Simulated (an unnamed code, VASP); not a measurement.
# How long does r²SCAN take for Cd2SnS4?

The system is a crystal of composition Cd2SnS4. A relaxation of cell and atoms at the r²SCAN+rVV10 level (7 atoms, 6×6×4 k mesh) took 2.1 min in the unnamed code, on 4 threads of an Arm Neoverse V1.

Starting cell: 7 atoms, space group C2/m, edges of 6.469, 6.469 and 6.770 Å, angles of 107°, 107° and 35.4°, 22.31 Å³ per atom. Relaxation of cell and atoms, run with the unnamed code. Settings: plane waves to 500 eV with PAW; a 6×6×4 k mesh; no spin polarisation. r²SCAN+rVV10 took 2.1 min on 4 threads of an Arm Neoverse V1. Result: relaxed volume 22.42 Å³/atom, gap 0.94 eV.

The cell is the same as at the start above. Single point with forces, stress and fields on a grid, run with VASP 6.6.1. Settings: plane waves to 520 eV with PAW (Cd, S, Sn_d); a 6×6×4 k mesh; no spin polarisation. PBEsol result: gap 0.59 eV, pressure 0.3 GPa, largest force 0.057 eV/Å.

The r²SCAN+rVV10 run was launched with `dft run input.yaml --threads 4 --pin off --max-ram 4608MiB --backend cpu --events-out ev --progress --plain --runs-dir out`.

Each time is the wall time of a single run on a host shared with other jobs, which makes it rough. The times of the unnamed code are those of a development build of December 2026. Gaps are read on the k mesh, which can miss the band edges. The results hold for the settings shown, and need not be converged.
